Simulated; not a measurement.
# How long does r²SCAN take for C2H8MgSi?

C2H8MgSi has 12 atoms, and is taken here as neutral and with spin multiplicity 1. A run at the r²SCAN-D4/def2-SVP level (104 basis functions) needed 2.1 s, on 2 threads of an Arm Neoverse V1. Every run below took under ten seconds.

Neighbour distances: Mg–Si 2.64 Å, Si–C 1.76 Å, Mg–H 1.63 to 1.64 Å, C–H 1.08 Å. No bond of normal length joins CH4MgSi and CH4, which come within 3.00 Å. Single points, computed with an electronic-structure code. Each run used 2 threads of an Arm Neoverse V1.

| Method | Basis | Energy (hartree) | Wall time | Notes |
| --- | --- | --- | --- | --- |
| r²SCAN-D4 | def2-SVP (104 functions) | −570.11126 | 2.1 s | no search from other starts |
| HF | STO-3G (36 functions) | −561.96697 | 0.16 s |  |

No ratio is drawn from the two times, since the runs differ in settings.

The r²SCAN-D4/def2-SVP run was launched with `dft run input.yaml --threads 2 --pin off --max-ram 4350MiB --events-out events.jsonl --progress --plain --runs-dir runs`.

Times are wall-clock times, each measured once on a shared host, where other jobs can slow it. The program was a development build of December 2026, and later builds may differ in speed. Unless noted, its times include a search for a lower state from other starts. Results belong to these settings; their convergence is not shown here.
